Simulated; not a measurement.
# C2H5AlSn at 2 levels of theory: results, times and hardware

C2H5AlSn has 9 atoms, and is taken here as neutral and with spin multiplicity 1. A run at the r²SCAN-D4/def2-SVP level (97 basis functions) needed 4.2 s, on 2 threads of an Intel Xeon at 2.5 GHz (Skylake/Cascade Lake). Every run below took under ten seconds.

Neighbour distances include: Al–Sn 2.73 Å, Sn–C 2.21 Å, C–C 1.33 Å, Al–H 1.57 to 1.58 Å. Single points, computed with an electronic-structure code. Each run used 2 threads of an Intel Xeon at 2.5 GHz (Skylake/Cascade Lake).

| Method | Basis | Energy (hartree) | HOMO–LUMO gap (eV) | Wall time | Notes |
| --- | --- | --- | --- | --- | --- |
| r²SCAN-D4 | def2-SVP (97 functions) | −535.72726 | 1.15 | 4.2 s | no search from other starts; core potential |
| HF | STO-3G (51 functions) | −6279.91081 | – | 1.6 s |  |

No cost ratio is given, since the runs differ in settings.

The r²SCAN-D4/def2-SVP run was launched with `dft run input.yaml --threads 2 --pin off --max-ram 4350MiB --events-out events.jsonl --progress --plain --runs-dir runs`.

Times are wall-clock times, each measured once on a shared host, where other jobs can slow it. The times of the program are those of a development build of December 2026. Unless noted, its times include a search for a lower state from other starts. The results hold for the settings shown, and need not be converged.
